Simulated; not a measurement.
How long does HSE06 take for Ba8Hf8SeO23?

The system is a supercell of composition Ba8Hf8SeO23 with a charge of +1 per cell. A run at the HSE06 level (40 atoms, 1×1×1 shifted k mesh) needed 20 s, on one NVIDIA GB200 GPU and 8 threads of an Arm Neoverse V2. Every run below took under a minute.

Cell: 40 atoms, edges of 8.315 Å, angles of 90°, 14.37 Å³ per atom. Single point with forces, populations and analysis of states, run with an electronic-structure code. Settings: plane waves to 420 eV with PAW; a 1×1×1 shifted k mesh; spin-polarised; symmetry off. HSE06 took 20 s on one NVIDIA GB200 GPU and 8 threads of an Arm Neoverse V2. Result: gap 1.26 eV, largest force 0.359 eV/Å, net moment 1.00 μB.

At one k point in this cell, the results of HSE06 may be off.

Starting cell: 40 atoms, edges of 8.315 Å, angles of 90°, 14.37 Å³ per atom. Its atoms' positions may differ from those above. Relaxation of the atoms, computed with an electronic-structure code. Further output: populations. Settings: plane waves to 420 eV with PAW; a 1×1×1 shifted k mesh; spin-polarised; symmetry off. PBEsol took 23 s on one NVIDIA GB200 GPU and 8 threads of an Arm Neoverse V2. Result: gap 0.20 eV, net moment 1.00 μB.

The HSE06 run was launched with:
    dft run in.yaml --threads 8 --pin off --max-ram 118750MiB --runs-dir r --events-out ev --progress --plain --backend cuda --devices 0, --max-vram 170GiB

Each time is the wall time of a single run on a shared host, where other jobs can slow it. Other jobs may have used the GPU too. The program was a development build of December 2026, and later builds may differ in speed. With spin, its times can include a search for a lower state. Gaps lie between the cell's highest filled and lowest empty level on the k mesh. The 1×1×1 mesh is coarse, and a denser one would cost more. Results belong to these settings; their convergence is not shown here.
